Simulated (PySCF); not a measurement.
C4H7O4S at 2 levels of theory: results, times and hardware

C4H7O4S (SMILES COC1CC1S(=O)(=O)[O-]) has 16 atoms, and is taken here with a charge of −1 and with spin multiplicity 1. An NMR calculation at the PBE0/pcSseg-1 level (195 basis functions) took 36 s in PySCF, on 1 thread of an Arm Neoverse V1. Every run below took under a minute.

Neighbour distances include: S–O 1.46 Å, C–S 1.82 Å, C–O 1.40 to 1.41 Å, C–C 1.49 Å. NMR calculations, run with PySCF 2.14.0 (with in-house routines). Settings: density fitting. Hardware for each run: 1 thread of an Arm Neoverse V1.

Method    Basis                      Mean C shielding (ppm)  Mean H shielding (ppm)  HOMO–LUMO gap (eV)  Wall time  Notes
PBE0      pcSseg-1 (195 functions)   142.3                   29.35                   7.00                36 s       also field gradients
mPW1PW91  6-31++G** (208 functions)  154.2                   29.34                   4.92                41 s

No cost ratio is given, since the runs differ in settings.

Times are wall-clock times, each measured once on a shared host, where other jobs can slow it. The results hold for the settings shown, and need not be converged.
